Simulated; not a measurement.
# K3HS2O8 at 2 levels of theory: results, times and hardware

The system is a crystal of composition K3HS2O8. A run at the r²SCAN level (14 atoms, 4×4×3 k mesh) needed 41 s, on 1 thread of an Arm Neoverse V1.

Cell: 14 atoms, space group C2/m, edges of 5.684, 5.684 and 7.804 Å, angles of 107.2°, 107.2° and 61.8°, 14.90 Å³ per atom. Single points with forces, stress, populations and field gradients, run with an electronic-structure code. Settings: a 4×4×3 k mesh; no spin polarisation. Each one ran with 1 thread of an Arm Neoverse V1.

| Method | Basis | Gap (eV) | Pressure (GPa) | Largest force (eV/Å) | Wall time |
| --- | --- | --- | --- | --- | --- |
| PBE | PAW, 420 eV | 5.39 | 0.3 | 0.019 | 18 s |
| r²SCAN | PAW, 500 eV | 6.06 | −3.7 | 0.743 | 41 s |

No ratio is drawn from the two times, since the runs differ in settings.

The r²SCAN run was launched with `dft run input.yaml --threads 1 --pin off --max-ram 2560MiB --backend cpu --events-out ev --progress --plain --runs-dir out`.

Each time is the wall time of a single run on a host shared with other jobs, which makes it rough. The program was a development build of December 2026, and later builds may differ in speed. Gaps are read on the k mesh, which can miss the band edges. Results belong to these settings; their convergence is not shown here.
